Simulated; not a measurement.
# What PBE and HSE06 cost for Y3InN4

The system is a crystal of composition Y3InN4. A run at the HSE06 level (8 atoms, 6×6×2 k mesh) finished in 1.8 min, on 4 threads of an Arm Neoverse V2.

Cell: 8 atoms, space group P-6m2, edges of 3.972, 3.972 and 9.693 Å, angles of 90°, 90° and 120°, 16.56 Å³ per atom. Single points with forces and stress, computed with an electronic-structure code. Settings: no spin polarisation.
- PBE (plane waves to 420 eV with PAW; 12×12×4 mesh; also bands on a path): 13 s on 4 threads of an Arm Neoverse V2; gap 0.75 eV, pressure 1.6 GPa, largest force 0.166 eV/Å
- r²SCAN (plane waves to 500 eV with PAW; 6×6×2 mesh): 8.1 s on 2 threads of an Arm Neoverse V2; gap 1.07 eV, pressure 0.0 GPa, largest force 0.001 eV/Å
- HSE06 (plane waves to 420 eV with PAW; 6×6×2 mesh; also bands on a path): 1.8 min on 4 threads of an Arm Neoverse V2; gap 1.68 eV, pressure −1.3 GPa, largest force 0.044 eV/Å
- PBE0 (plane waves to 420 eV with PAW; 6×6×2 mesh; also bands on a path): 1.8 min on 4 threads of an Arm Neoverse V2; gap 2.34 eV, pressure −1.3 GPa, largest force 0.053 eV/Å

No ratio to PBE is drawn for r²SCAN, HSE06 or PBE0, since the runs differ in hardware or settings.

Starting cell: 8 atoms, space group P-6m2, edges of 3.985, 3.985 and 9.750 Å, angles of 90°, 90° and 120°, 16.76 Å³ per atom. Relaxation of cell and atoms, run with an electronic-structure code. Further output: fields on a grid. Settings: plane waves to 500 eV with PAW; a 6×6×2 k mesh; no spin polarisation. r²SCAN took 31 s on 4 threads of an Arm Neoverse V2. Result: relaxed volume 16.56 Å³/atom, gap 1.07 eV.

The HSE06 run was launched with `dft run input.yaml --threads 4 --pin off --max-ram 6451MiB --backend cpu --events-out ev --progress --plain --runs-dir out`.

Times are wall-clock times, each measured once on a host shared with other jobs, which makes it rough. The program was a development build of December 2026, and later builds may differ in speed. Gaps are read on the k mesh, which can miss the band edges. Results belong to these settings; their convergence is not shown here.
